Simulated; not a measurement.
The cost of calculations on WHSOF3

WHSOF3 has 7 atoms, and is taken here with a charge of +1 and with spin multiplicity 2. A run at the PBE0/def2-TZVPD level (258 basis functions) took 32 s, on 2 threads of an Intel Xeon 6975P-C (Granite Rapids). Every run below took under a minute.

Neighbour distances: W–S 2.10 Å, W–F 1.86 to 1.87 Å, W–O 1.86 Å, O–H 0.96 Å. Single point, run with an electronic-structure code. Settings: def2-TZVPD (258 functions); unrestricted; core potential. PBE0 took 32 s on 2 threads of an Intel Xeon 6975P-C (Granite Rapids). Result: energy −840.16447 hartree.

Another geometry was used too. Neighbour distances: W–S 2.10 Å, W–F 1.85 to 1.87 Å, W–O 1.87 Å, O–H 0.96 Å. Single point with forces, run with an electronic-structure code. Settings: def2-mTZVP (142 functions); unrestricted; no search from other starts; core potential. HSE06-D3(BJ)-ATM took 7.5 s on 4 threads of an AMD EPYC. Result: energy −840.07432 hartree.

The PBE0/def2-TZVPD run was launched with:
    dft run input.yaml --threads 2 --pin off --max-ram 5220MiB --events-out events.jsonl --progress --plain --runs-dir runs

Times are wall-clock times, each measured once on a shared host, where other jobs can slow it. The times of the program are those of a development build of December 2026. Unless noted, its times include a search for a lower state from other starts. Results belong to these settings; their convergence is not shown here.
